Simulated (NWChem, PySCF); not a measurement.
# How long does PBE0 take for BNH3O?

BNH3O has 6 atoms, and is taken here with a charge of +1 and with spin multiplicity 1. A run at the PBE0/6-31+G* level (60 basis functions) finished in 4.5 s in NWChem, on 1 thread of an Intel Xeon 6975P-C (Granite Rapids).

Neighbour distances: B–O 1.36 Å, B–N 1.39 Å, O–H 0.96 Å, N–H 1.00 to 1.01 Å. Single points, computed with NWChem 7.3.0. Hardware for each run: 1 thread of an Intel Xeon 6975P-C (Granite Rapids).

| Method | Basis | Energy (hartree) | Wall time |
| --- | --- | --- | --- |
| PBE0 | 6-31+G* (60 functions) | −156.16757 | 4.5 s |
| ωB97X | 6-31G* (48 functions) | −156.30461 | 4.8 s |

No cost ratio is given, since the runs differ in settings.

The geometry is the same as above. Single point, run with PySCF 2.14.0. Settings: cc-pVTZ (132 functions), r²SCAN. Result: energy −156.33440 hartree, HOMO–LUMO gap 2.85 eV.

The PBE0/6-31+G* run was launched with `nwchem mymol.nw > mymol.out`.

Times are wall-clock times, each measured once on a host shared with other jobs, which makes it rough. Results belong to these settings; their convergence is not shown here.
